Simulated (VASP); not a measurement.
# The cost of calculations on EuPd2

The system is a periodic cell of composition EuPd2. A run at the r²SCAN+U level (3 atoms, 8×8×6 shifted k mesh) needed 2.0 h in VASP, with 1 MPI rank on an Intel Xeon (Emerald Rapids).

Cell: 3 atoms, space group P1, edges of 4.372, 4.208 and 5.949 Å, angles of 65.5°, 66.1° and 90.2°, 29.70 Å³ per atom. Single points with forces, stress and populations, computed with VASP 6.6.1. Settings: spin-polarised.

| Method | Basis | k mesh | Gap (eV) | Pressure (GPa) | Largest force (eV/Å) | Net moment (μB) | Wall time | Hardware | Notes |
| --- | --- | --- | --- | --- | --- | --- | --- | --- | --- |
| revPBE | PAW (Eu, Pd), 600 eV | 5×5×4 shifted | none | −2.9 | 1.610 | 6.88 | 8.6 min | 1 MPI rank, Intel Xeon |  |
| r²SCAN+U | PAW (Eu, Pd), 800 eV | 8×8×6 shifted | none | −5.9 | 1.260 | 6.92 | 2.0 h | 1 MPI rank, Intel Xeon (Emerald Rapids) | U = 2 eV on Pd; also fields on a grid |

No cost ratio is given, since the runs differ in hardware and settings. The forces show that the atoms are well away from equilibrium. The time of r²SCAN+U includes a first step with PBE, which took 27 min.

Each step of the r²SCAN+U run was launched with `mpirun -np 1 vasp_std > vasp.out`.

Each time is the wall time of a single run on a shared host, where other jobs can slow it. Results belong to these settings; their convergence is not shown here.
